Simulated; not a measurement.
# Li2MgHg at 2 levels of theory: results, times and hardware

The system is a crystal of composition Li2MgHg. A relaxation of cell and atoms at the r²SCAN level (4 atoms, 12×12×12 k mesh) needed 1.8 min, on 1 thread of an Arm Neoverse V1. Every run below took under five minutes.

Starting cell: 4 atoms, space group F-43m, edges of 4.673 Å, angles of 60°, 18.04 Å³ per atom. Relaxations of cell and atoms, run with an electronic-structure code. Settings: a 12×12×12 k mesh; no spin polarisation. Hardware for each run: 1 thread of an Arm Neoverse V1.

| Method | Basis | Relaxed volume (Å³/atom) | Gap (eV) | Wall time |
| --- | --- | --- | --- | --- |
| PBE | PAW, 420 eV | 18.72 | none | 49 s |
| r²SCAN | PAW, 500 eV | 18.25 | none | 1.8 min |

No ratio is drawn from the two times, since the runs differ in settings.

The r²SCAN run was launched with `dft run input.yaml --threads 1 --pin off --max-ram 2560MiB --backend cpu --events-out ev --progress --plain --runs-dir out`.

Each time is the wall time of a single run on a host shared with other jobs, which makes it rough. The program was a development build of December 2026, and later builds may differ in speed. Results belong to these settings; their convergence is not shown here.
